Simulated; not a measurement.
# C6HCoO4 at 6 levels of theory: results, times and hardware

C6HCoO4 has 12 atoms, and is taken here with a charge of −1 and with spin multiplicity 2. A run at the PBE0-D4/def2-TZVP level (361 basis functions) needed 4.6 s, on one NVIDIA H100 GPU and 2 threads of an AMD EPYC 7R13 (Zen 3). Every run below took under a minute.

Neighbour distances: Co–C 1.78 to 1.90 Å, C–O 1.15 Å, C–C 1.23 Å, C–H 1.08 Å. Single points, run with an electronic-structure code. Settings: def2-TZVP (361 functions); unrestricted; no search from other starts. Each one ran with one NVIDIA H100 GPU and 2 threads of an AMD EPYC 7R13 (Zen 3).
- BLYP-D4 (started from an earlier run): 3.5 s; energy −1913.21548 hartree
- PBE-D4 (started from an earlier run): 3.5 s; energy −1912.39703 hartree
- r²SCAN-D4 (started from an earlier run): 4.1 s; energy −1912.89788 hartree
- LC-ωPBE (started from an earlier run): 5.5 s; energy −1912.55798 hartree
- PBE0-D4: 4.6 s; energy −1912.30407 hartree
- ωB97X-V (started from an earlier run): 11 s; energy −1912.79656 hartree

No ratio to PBE-D4 is drawn for the higher levels, because of different settings or a start from an earlier run. The highest filled level lies above zero in at least one run, where the extra charge is then held only by the finite basis.

The PBE0-D4 run was launched with `dft run in.yaml --threads 2 --pin off --events-out ev --progress --plain --max-ram 22528MiB --backend cuda --devices 0, --max-vram 18GiB`.

Each time is the wall time of a single run on a shared host, where other jobs can slow it. Other jobs may have used the GPU too. The times of the program are those of a development build of December 2026. The results hold for the settings shown, and need not be converged.
